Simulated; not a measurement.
# Timings for C9H6: HF and r²SCAN

C9H6 (SMILES C#CC#CC1=CCC1=C) has 15 atoms, and is taken here as neutral and with spin multiplicity 1. A run at the r²SCAN-D4/def2-SVP level (156 basis functions) finished in 2.1 s, on 4 threads of an Arm Neoverse V1. Every run below took under ten seconds.

Neighbour distances: C–C 1.21 to 1.52 Å, C–H 1.05 to 1.09 Å. Single points, computed with an electronic-structure code. Each run used 4 threads of an Arm Neoverse V1.
- r²SCAN-D4 (def2-SVP, 156 functions; no search from other starts): 2.1 s; energy −345.89971 hartree
- HF (STO-3G, 51 functions): 0.24 s; energy −339.86672 hartree

No cost ratio is given, since the runs differ in settings.

The r²SCAN-D4/def2-SVP run was launched with `dft run input.yaml --threads 4 --pin off --max-ram 7830MiB --events-out events.jsonl --progress --plain --runs-dir runs`.

Times are wall-clock times, each measured once on a host shared with other jobs, which makes it rough. The times of the program are those of a development build of December 2026. Unless noted, its times include a search for a lower state from other starts. The results hold for the settings shown, and need not be converged.
